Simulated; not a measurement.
# How long does CCSD(T) take for CBrCuO?

CBrCuO has 4 atoms, and is taken here as neutral and with spin multiplicity 1. A geometry optimisation at the CCSD(T)/def2-TZVPP level (174 basis functions) needed 24 min, on 16 threads of an Arm Neoverse N1.

Neighbour distances at the start: Cu–Br 2.18 Å, Cu–C 1.78 Å, C–O 1.13 Å. Geometry optimisations, computed with an electronic-structure code. Settings: def2-TZVPP (174 functions).

| Method | Energy (hartree) | Correlation energy (hartree) | Dipole (D) | Wall time | Hardware | Notes |
| --- | --- | --- | --- | --- | --- | --- |
| PBE | −4327.39943 | – | 3.63 | 14 s | 2 threads, Intel Xeon at 2.3 GHz |  |
| r²SCAN | −4328.06515 | – | 3.86 | 26 s | 2 threads, Intel Xeon at 2.3 GHz |  |
| HF | −4324.21677 | – | 7.61 | 45 s | 2 threads, Intel Xeon at 2.3 GHz |  |
| B3LYP | −4328.21878 | – | 4.68 | 24 s | 2 threads, Intel Xeon at 2.3 GHz |  |
| PBE0 | −4327.46988 | – | 4.78 | 37 s | 2 threads, Intel Xeon at 2.3 GHz |  |
| ωB97X-V | −4327.70531 | – | 5.35 | 85 s | 2 threads, Intel Xeon at 2.3 GHz |  |
| MP2 | −4325.73841 | −1.54534 | – | 71 s | 2 threads, Intel Xeon at 2.3 GHz | 16 frozen orbitals |
| CCSD(T) | −4325.66475 | −1.46019 | – | 24 min | 16 threads, Arm Neoverse N1 | 16 frozen orbitals; no search from other starts |

No ratio to PBE is drawn for the higher levels, because of different hardware or settings or possibly different numbers of steps.

Another geometry was used too. Neighbour distances: Cu–Br 2.21 Å, Cu–C 1.82 Å, C–O 1.13 Å. Single points, computed with an electronic-structure code. Settings: def2-TZVP (155 functions); no search from other starts; started from an earlier run. Hardware for each run: 4 threads of an Arm Neoverse V2.

| Method | Energy (hartree) | Correlation energy (hartree) | HOMO–LUMO gap (eV) | Wall time | Notes |
| --- | --- | --- | --- | --- | --- |
| PBE-D4 | −4327.39944 | – | 2.92 | 1.1 s |  |
| RPA@PBE | −4325.61992 | −1.51159 | – | 2.5 s | 20 frozen orbitals |

No cost ratio is given, because of a start from an earlier run.

Neighbour distances at the start: Cu–Br 2.21 Å, Cu–C 1.79 Å, C–O 1.15 Å. Geometry optimisations, run with an electronic-structure code.

| Method | Basis | Energy (hartree) | Dipole (D) | Wall time | Hardware | Notes |
| --- | --- | --- | --- | --- | --- | --- |
| PBE-D4 | def2-SVP (91 functions) | −4326.70176 | 3.69 | 6.3 s | 2 threads, Arm Neoverse V2 |  |
| B2PLYP | def2-TZVPP (174 functions) | −4327.41261 | – | 43 s | 4 threads, Intel Xeon Platinum 8375C (Ice Lake) | 20 frozen orbitals |

No ratio is drawn from the two times, since the runs differ in hardware and settings.

The CCSD(T)/def2-TZVPP run was launched with `dft run input.yaml --threads 16 --pin off --max-ram 24576MiB --backend cpu --events-out ev --progress --plain --runs-dir out`.

Each time is the wall time of a single run on a shared host, where other jobs can slow it. The times of the program are those of a development build of December 2026. Unless noted, its times include a search for a lower state from other starts. Results belong to these settings; their convergence is not shown here.
